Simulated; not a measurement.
# C6H18Mo2O6 at 3 levels of theory: results, times and hardware

C6H18Mo2O6 has 32 atoms, and is taken here as neutral and with spin multiplicity 3, which need not be its ground state. A run at the PBE0-D4/def2-SVP level (320 basis functions) finished in 42 s, on 4 threads of an AMD EPYC 9R45 (Zen 5). Every run below took under a minute.

Neighbour distances: Mo–Mo 2.21 Å, Mo–O 1.89 to 1.92 Å, C–O 1.40 to 1.41 Å, C–H 1.10 to 1.11 Å. Single points, computed with an electronic-structure code. Settings: def2-SVP (320 functions); unrestricted; no search from other starts; core potential. Hardware for each run: 4 threads of an AMD EPYC 9R45 (Zen 5).
- PBE-D4 (started from an earlier run): 22 s; energy −826.09593 hartree
- r²SCAN-D4 (started from an earlier run): 45 s; energy −826.50695 hartree
- PBE0-D4: 42 s; energy −826.00437 hartree

No ratio to PBE-D4 is drawn for r²SCAN-D4 or PBE0-D4, because of different settings or a start from an earlier run.

The PBE0-D4 run was launched with `dft run in.yaml --threads 4 --pin off --events-out ev --progress --plain --max-ram 6963MiB`.

Each time is the wall time of a single run on a host shared with other jobs, which makes it rough. The times of the program are those of a development build of December 2026. The results hold for the settings shown, and need not be converged.
